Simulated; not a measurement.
# Cs3O: results and run times by method

The system is a crystal of composition Cs3O. A relaxation of cell and atoms at the r²SCAN level (8 atoms, 6×6×6 k mesh) needed 8.0 min, on 1 thread of an Intel Xeon Platinum 8375C (Ice Lake). Every run below took under ten minutes.

Starting cell: 8 atoms, space group P6_3/mcm, edges of 8.907, 8.907 and 7.438 Å, angles of 90°, 90° and 120°, 63.88 Å³ per atom. Relaxations of cell and atoms, computed with an electronic-structure code. Settings: a 6×6×6 k mesh; no spin polarisation.

| Method | Basis | Relaxed volume (Å³/atom) | Gap (eV) | Wall time | Hardware |
| --- | --- | --- | --- | --- | --- |
| PBE | PAW, 420 eV | 64.83 | none | 7.9 min | 1 thread, Arm Neoverse N1 |
| r²SCAN | PAW, 500 eV | 65.39 | none | 8.0 min | 1 thread, Intel Xeon Platinum 8375C (Ice Lake) |

No cost ratio is given, since the runs differ in hardware and settings.

The r²SCAN run was launched with `dft run input.yaml --threads 1 --pin off --max-ram 2560MiB --backend cpu --events-out ev --progress --plain --runs-dir out`.

Times are wall-clock times, each measured once on a shared host, where other jobs can slow it. The program was a development build of December 2026, and later builds may differ in speed. Results belong to these settings; their convergence is not shown here.
